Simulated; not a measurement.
# The cost of calculations on AlB6

AlB6 has 7 atoms, and is taken here with a charge of −1 and with spin multiplicity 3, which need not be its ground state. A run at the PBE0-D4/def2-TZVPD level (265 basis functions) needed 32 s, on 2 threads of an AMD EPYC 7R13 (Zen 3). Every run below took under a minute.

Neighbour distances: Al–B 2.09 to 2.43 Å, B–B 1.57 to 1.81 Å. Single points, run with an electronic-structure code. Settings: def2-TZVPD (265 functions); unrestricted; no search from other starts. Each one ran with 2 threads of an AMD EPYC 7R13 (Zen 3).

| Method | Energy (hartree) | Wall time | Notes |
| --- | --- | --- | --- |
| PBE-D4 | −391.04175 | 9.0 s | started from an earlier run |
| PBE0-D4 | −391.07613 | 32 s |  |
| r²SCAN0-D4 | −391.25601 | 45 s | started from an earlier run |

No ratio to PBE-D4 is drawn for PBE0-D4 or r²SCAN0-D4, because of different settings or a start from an earlier run. The highest filled level lies above zero in at least one run, where the extra charge is then held only by the finite basis.

The PBE0-D4 run was launched with `dft run in.yaml --threads 2 --pin off --events-out ev --progress --plain --max-ram 32768MiB --backend cpu`.

Each time is the wall time of a single run on a host shared with other jobs, which makes it rough. The times of the program are those of a development build of December 2026. The results hold for the settings shown, and need not be converged.
